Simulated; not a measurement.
The cost of calculations on HfTa7O19

The system is a supercell of composition HfTa7O19 with a charge of −1 per cell. A run at the HSE06 level (27 atoms, 1×1×1 shifted k mesh) needed 49 s, on 8 threads of an Arm Neoverse V2, building on an earlier run.

Cell: 27 atoms, edges of 12.505, 6.727 and 13.272 Å, angles of 68.6°, 30.1° and 81.3°, 18.07 Å³ per atom. Single points with forces, computed with an electronic-structure code. Settings: a 1×1×1 shifted k mesh; no spin polarisation. Each one ran with 8 threads of an Arm Neoverse V2.

Method  Basis                         Gap (eV)  Largest force (eV/Å)  Wall time  Notes
PBEsol  PAW (an earlier set), 550 eV  1.02      0.022                 5.5 s
r²SCAN  PAW (an earlier set), 500 eV  1.29      0.302                 7.8 s
HSE06   PAW (an earlier set), 420 eV  1.93      0.490                 49 s       started from an earlier run; also populations and analysis of states

No ratio to PBEsol is drawn for r²SCAN or HSE06, since the runs differ in settings.

The HSE06 run was launched with:
    dft run input.yaml --threads 8 --pin off --max-ram 18841MiB --backend cpu --events-out ev --progress --plain --runs-dir out

Each time is the wall time of a single run on a shared host, where other jobs can slow it. The program was a development build of December 2026, and later builds may differ in speed. Gaps lie between the cell's highest filled and lowest empty level on the k mesh. The 1×1×1 mesh is coarse, and a denser one would cost more. Results belong to these settings; their convergence is not shown here.
